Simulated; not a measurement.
# AlNH2Cl2 at 4 levels of theory: results, times and hardware

AlNH2Cl2 has 6 atoms, and is taken here with a charge of +1 and with spin multiplicity 2. A run at the CCSD(T)/def2-TZVPP level (185 basis functions) finished in 4.8 min, on 4 threads of an Arm Neoverse V2, building on an earlier run.

Neighbour distances: Al–Cl 2.09 Å, Al–N 1.75 Å, N–H 1.01 Å. Single points, computed with an electronic-structure code. Settings: unrestricted; no search from other starts; started from an earlier run. Each run used 4 threads of an Arm Neoverse V2.
- PBE-D4 (def2-TZVP, 154 functions): 3.4 s; energy −1218.08818 hartree
- r²SCAN-D4 (def2-TZVP, 154 functions): 10 s; energy −1218.54876 hartree
- PBE0-D4 (def2-TZVP, 154 functions): 3.0 s; energy −1218.17894 hartree
- CCSD(T) (def2-TZVPP, 185 functions; 16 frozen orbitals): 4.8 min; energy −1217.13751 hartree, correlation energy −0.67866 hartree

No ratio to PBE-D4/def2-TZVP is drawn for r²SCAN-D4/def2-TZVP, PBE0-D4/def2-TZVP or CCSD(T)/def2-TZVPP, because of different settings or a start from an earlier run.

The CCSD(T)/def2-TZVPP run was launched with `dft run in.yaml --threads 4 --pin off --events-out ev --progress --plain --max-ram 3916MiB`.

Times are wall-clock times, each measured once on a host shared with other jobs, which makes it rough. The times of the program are those of a development build of December 2026. The results hold for the settings shown, and need not be converged.
